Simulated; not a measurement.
# CHGaOZn at 2 levels of theory: results, times and hardware

CHGaOZn has 5 atoms, and is taken here as neutral and with spin multiplicity 1. A run at the r²SCAN-D4/def2-SVP level (96 basis functions) took 1.4 s, on 2 threads of an AMD EPYC 7R43 (Zen 3). Every run below took under ten seconds.

Neighbour distances include: Ga–O 1.97 Å, Ga–C 2.19 Å, Zn–C 2.12 Å, C–O 1.34 Å. Single points, run with an electronic-structure code. Each one ran with 2 threads of an AMD EPYC 7R43 (Zen 3).

| Method | Basis | Energy (hartree) | Wall time | Notes |
| --- | --- | --- | --- | --- |
| r²SCAN-D4 | def2-SVP (96 functions) | −3817.43595 | 1.4 s | no search from other starts |
| HF | STO-3G (47 functions) | −3769.79852 | 2.5 s |  |

No ratio is drawn from the two times, since the runs differ in settings.

The r²SCAN-D4/def2-SVP run was launched with `dft run input.yaml --threads 2 --pin off --max-ram 4350MiB --events-out events.jsonl --progress --plain --runs-dir runs`.

Each time is the wall time of a single run on a shared host, where other jobs can slow it. The program was a development build of December 2026, and later builds may differ in speed. Unless noted, its times include a search for a lower state from other starts. Results belong to these settings; their convergence is not shown here.
